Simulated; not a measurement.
CHLiS2: results and run times by method

CHLiS2 has 5 atoms, and is taken here as neutral and with spin multiplicity 1. A run at the r²SCAN-D4/def2-SVP level (64 basis functions) took 1.6 s, on 1 thread of an Arm Neoverse V2. Every run below took under ten seconds.

Neighbour distances include: S–S 2.03 Å, C–S 1.83 to 1.84 Å, Li–S 2.67 Å, Li–C 1.92 Å. Single points, run with an electronic-structure code. Hardware for each run: 1 thread of an Arm Neoverse V2.

Method     Basis                    Energy (hartree)  Wall time  Notes
r²SCAN-D4  def2-SVP (64 functions)  −842.21475        1.6 s      no search from other starts
HF         STO-3G (29 functions)    −831.63544        0.12 s

No ratio is drawn from the two times, since the runs differ in settings.

The r²SCAN-D4/def2-SVP run was launched with:
    dft run input.yaml --threads 1 --pin off --max-ram 2610MiB --events-out events.jsonl --progress --plain --runs-dir runs

Each time is the wall time of a single run on a shared host, where other jobs can slow it. The program was a development build of December 2026, and later builds may differ in speed. Unless noted, its times include a search for a lower state from other starts. The results hold for the settings shown, and need not be converged.
